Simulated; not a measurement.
# What PBE and CCSD(T) cost for C2H8Si

C2H8Si has 11 atoms, and is taken here as neutral and with spin multiplicity 1. A run at the CCSD(T)/def2-TZVPP level (216 basis functions) needed 22 s, on 2 threads of an Intel Xeon 6975P-C (Granite Rapids). Every run below took under a minute.

Neighbour distances: C–C 1.32 Å, Si–H 1.48 to 1.49 Å, C–H 1.08 Å. No bond of normal length joins SiH4 and C2H4, which come within 3.24 Å. Single points, run with an electronic-structure code. Each run used 2 threads of an Intel Xeon 6975P-C (Granite Rapids).

| Method | Basis | Energy (hartree) | Correlation energy (hartree) | HOMO–LUMO gap (eV) | Wall time | Notes |
| --- | --- | --- | --- | --- | --- | --- |
| LDA | def2-TZVPP (216 functions) | −368.52576 | – | – | 0.75 s |  |
| PBE-D4 | def2-TZVPP (216 functions) | −370.22952 | – | – | 1.1 s |  |
| B97M-V | def2-TZVPP (216 functions) | −370.43060 | – | – | 4.0 s |  |
| r²SCAN-D4 | def2-TZVPP (216 functions) | −370.41973 | – | – | 1.9 s |  |
| HF | STO-3G (27 functions) | −364.98174 | – | – | 0.10 s |  |
| B3LYP-D4 | def2-TZVPP (216 functions) | −370.55043 | – | – | 1.4 s |  |
| PBE0-D4 | def2-TZVPP (216 functions) | −370.27556 | – | 7.96 | 1.6 s |  |
| ωB97M-V | def2-TZVPP (216 functions) | −370.41677 | – | – | 4.2 s |  |
| PBE-QIDH | def2-TZVPP (216 functions) | −370.17516 | – | – | 3.6 s | 7 frozen orbitals |
| MP2 | def2-QZVPP (424 functions) | −369.84871 | −0.51193 | – | 13 s | 7 frozen orbitals |
| RPA@PBE | def2-TZVPP (216 functions) | −370.17778 | −0.89016 | – | 3.1 s | 7 frozen orbitals |
| CCSD(T) | def2-TZVPP (216 functions) | −369.87747 | −0.55382 | – | 22 s | 7 frozen orbitals |

At the same numerical settings on the same kind of machine, PBE-QIDH/def2-TZVPP took about 3.2 times as long as PBE-D4/def2-TZVPP, RPA@PBE/def2-TZVPP about 2.8 times and CCSD(T)/def2-TZVPP about 20 times. No ratio to PBE-D4/def2-TZVPP is drawn for MP2/def2-QZVPP, since the runs differ in settings.

The CCSD(T)/def2-TZVPP run was launched with `dft run in.yaml --threads 2 --pin off --events-out ev --progress --plain --max-ram 4352MiB`.

Times are wall-clock times, each measured once on a host shared with other jobs, which makes it rough. The times of the program are those of a development build of December 2026. Unless noted, its times include a search for a lower state from other starts. Results belong to these settings; their convergence is not shown here.
